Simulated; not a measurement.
# BSiH2Cl at 2 levels of theory: results, times and hardware

BSiH2Cl (SMILES [SiH]BCl) has 5 atoms, and is taken here as neutral and with spin multiplicity 3, which need not be its ground state. A run at the r²SCAN-D4/def2-SVP level (60 basis functions) finished in 5.7 s, on 1 thread of an AMD EPYC (Zen 3). Every run below took under ten seconds.

Neighbour distances: B–Cl 1.76 Å, B–Si 1.89 Å, Si–H 1.47 Å, B–H 1.18 Å. Single points, computed with an electronic-structure code. Settings: unrestricted. Hardware for each run: 1 thread of an AMD EPYC (Zen 3).

| Method | Basis | Energy (hartree) | Wall time | Notes |
| --- | --- | --- | --- | --- |
| r²SCAN-D4 | def2-SVP (60 functions) | −775.35180 | 5.7 s | no search from other starts |
| HF | STO-3G (25 functions) | −765.65736 | 0.96 s |  |

No cost ratio is given, since the runs differ in settings.

The r²SCAN-D4/def2-SVP run was launched with `dft run input.yaml --threads 1 --pin off --max-ram 2610MiB --events-out events.jsonl --progress --plain --runs-dir runs`.

Each time is the wall time of a single run on a shared host, where other jobs can slow it. The program was a development build of December 2026, and later builds may differ in speed. Unless noted, its times include a search for a lower state from other starts. Results belong to these settings; their convergence is not shown here.
